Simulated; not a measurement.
# Timings for CuIn31HO48: PBE, HSE06 and more

The system is a supercell of composition CuIn31HO48 with a charge of +1 per cell. A run at the HSE06 level (81 atoms, 1×1×1 k mesh) took 5.1 min, on 8 threads of an Intel Xeon Platinum 8488C (Sapphire Rapids), building on an earlier run.

Cell: 81 atoms, edges of 10.289 Å, angles of 90°, 13.45 Å³ per atom. Single points with forces, computed with an electronic-structure code. Settings: a 1×1×1 k mesh; spin-polarised; total moment held. Each one ran with 8 threads of an Intel Xeon Platinum 8488C (Sapphire Rapids).

| Method | Basis | Gap (eV) | Largest force (eV/Å) | Net moment (μB) | Wall time | Notes |
| --- | --- | --- | --- | --- | --- | --- |
| PBE | PAW (an earlier set), 420 eV | 0.64 | 0.018 | 2.00 | 6.9 s | started from an earlier run |
| r²SCAN | PAW (an earlier set), 500 eV | 1.02 | 0.396 | 2.00 | 32 s |  |
| HSE06 | PAW (an earlier set), 420 eV | 2.05 | 0.584 | 2.00 | 5.1 min | started from an earlier run; also populations, field gradients and analysis of states |

No ratio to PBE is drawn for r²SCAN or HSE06, since the runs differ in settings. From PBE to HSE06 the gap goes from 0.64 to 2.05 eV.

The HSE06 run was launched with `dft run input.yaml --threads 8 --pin off --max-ram 19783MiB --backend cpu --events-out ev --progress --plain --runs-dir out`.

Times are wall-clock times, each measured once on a host shared with other jobs, which makes it rough. The times of the program are those of a development build of December 2026. With spin, its times can include a search for a lower state. Gaps lie between the cell's highest filled and lowest empty level on the k mesh. Results belong to these settings; their convergence is not shown here.
